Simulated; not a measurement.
# How long does r²SCAN take for Ga5As4?

Ga5As4 has 9 atoms, and is taken here with a charge of +1 and with spin multiplicity 3, which need not be its ground state. A run at the r²SCAN-D4/def2-SVP level (288 basis functions) took 85 s, on 6 threads of an Intel Xeon at 2.5 GHz, building on an earlier run. Every run below took under five minutes.

Neighbour distances: As–As 2.41 to 2.58 Å, Ga–As 2.49 to 2.95 Å, Ga–Ga 2.53 to 2.75 Å. Single points, run with an electronic-structure code. Settings: def2-SVP (288 functions); unrestricted; no search from other starts. Each run used 6 threads of an Intel Xeon at 2.5 GHz.

| Method | Energy (hartree) | Wall time | Notes |
| --- | --- | --- | --- |
| PBE-D4 | −18562.72038 | 28 s |  |
| r²SCAN-D4 | −18565.40480 | 85 s | started from an earlier run |

No ratio is drawn from the two times, since the runs differ in settings.

The r²SCAN-D4 run was launched with `dft run in.yaml --threads 6 --pin off --events-out ev --progress --plain --max-ram 7833MiB`.

Each time is the wall time of a single run on a host shared with other jobs, which makes it rough. The program was a development build of December 2026, and later builds may differ in speed. The results hold for the settings shown, and need not be converged.
